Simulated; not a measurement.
# C4H10Br2Cl2Ga2: results and run times by method

C4H10Br2Cl2Ga2 has 20 atoms, and is taken here with a charge of +1 and with spin multiplicity 2. A run at the ωB97X-V/cc-pVTZ level (500 basis functions) needed 10 s, on one NVIDIA H100 GPU and 11 threads of an AMD EPYC 7R13 (Zen 3). Every run below took under five minutes.

Neighbour distances include: Ga–Br 2.50 Å, Ga–Cl 2.15 Å, Ga–C 1.96 Å, C–C 1.52 Å. Single points, computed with an electronic-structure code.

| Method | Basis | Energy (hartree) | Wall time | Hardware | Notes |
| --- | --- | --- | --- | --- | --- |
| ωB97M-V | STO-3G (120 functions) | −9963.94815 | 3.8 min | 11 threads, AMD EPYC 7R13 (Zen 3) | restricted open-shell; also forces |
| ωB97X-V | cc-pVTZ (500 functions) | −10076.03374 | 10 s | 1 × NVIDIA H100 + 11 threads, AMD EPYC 7R13 (Zen 3) | unrestricted |

No ratio is drawn from the two times, since the runs differ in hardware and settings.

The ωB97X-V/cc-pVTZ run was launched with `dft run in.yaml --threads 11 --pin off --events-out ev --progress --plain --max-ram 166912MiB --backend cuda --devices 0, --max-vram 75GiB`.

Each time is the wall time of a single run on a shared host, where other jobs can slow it. The program was a development build of December 2026, and later builds may differ in speed. Unless noted, its times include a search for a lower state from other starts. Results belong to these settings; their convergence is not shown here.
